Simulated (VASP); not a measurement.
# What PBE and r²SCAN cost for Tc3Pd

The system is a crystal of composition Tc3Pd. A run at the r²SCAN level (4 atoms, 15×15×4 k mesh) took 6.6 min in VASP, with 1 MPI rank on an Intel Xeon. Every run below took under ten minutes.

Cell: 4 atoms, space group P-6m2, edges of 2.752, 2.752 and 8.965 Å, angles of 90°, 90° and 120°, 14.70 Å³ per atom. Single points with forces and stress, computed with VASP 6.6.1. Settings: no spin polarisation.
- PBE (plane waves to 500 eV with PAW (Pd, Tc_pv); 11×11×3 mesh): 44 s with 1 MPI rank on an AMD EPYC 7R13 (Zen 3); no gap, pressure −3.1 GPa, largest force 0.224 eV/Å
- r²SCAN (plane waves to 550 eV with PAW (Pd, Tc_pv); 15×15×4 mesh): 6.6 min with 1 MPI rank on an Intel Xeon; no gap, pressure −6.9 GPa, largest force 0.133 eV/Å

No cost ratio is given, since the runs differ in hardware and settings. The time of r²SCAN includes a first step with PBE, which took 1.7 min. A busy host probably lengthened the run of PBE.

Each step of the r²SCAN run was launched with `mpirun -np 1 vasp_std > vasp.out`.

Times are wall-clock times, each measured once on a host shared with other jobs, which makes it rough. The results hold for the settings shown, and need not be converged.
